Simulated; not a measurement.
# The cost of calculations on Ag4

Ag4 has 4 atoms, and is taken here with a charge of −1 and with spin multiplicity 2. A run at the MP2/def2-TZVPD level (160 basis functions) finished in 6.5 s, on 4 threads of an Arm Neoverse V1, building on an earlier run. Every run below took under a minute.

Neighbour distances: Ag–Ag 2.73 to 2.91 Å. Single points, computed with an electronic-structure code. Settings: def2-TZVPD (160 functions); unrestricted; no search from other starts; core potential; started from an earlier run. Hardware for each run: 4 threads of an Arm Neoverse V1.

| Method | Energy (hartree) | Correlation energy (hartree) | Wall time | Notes |
| --- | --- | --- | --- | --- |
| BLYP-D4 | −587.96378 | – | 10 s |  |
| PBE-D4 | −588.14019 | – | 10 s | also forces |
| r²SCAN-D4 | −588.27897 | – | 11 s |  |
| PBE0-D4 | −588.04613 | – | 12 s |  |
| r²SCANh-D4 | −588.20806 | – | 17 s |  |
| MP2 | −586.47432 | −1.96784 | 6.5 s | no frozen orbitals |

No ratio to PBE-D4 is drawn for the higher levels, since the runs differ in settings. The highest filled level lies above zero in at least one run, where the extra charge is then held only by the finite basis. ⟨S²⟩ of the unrestricted determinant reaches 1.84, against 0.75 for a pure spin state.

The MP2 run was launched with `dft run in.yaml --threads 4 --pin off --events-out ev --progress --plain --max-ram 3916MiB`.

Each time is the wall time of a single run on a host shared with other jobs, which makes it rough. The program was a development build of December 2026, and later builds may differ in speed. Results belong to these settings; their convergence is not shown here.
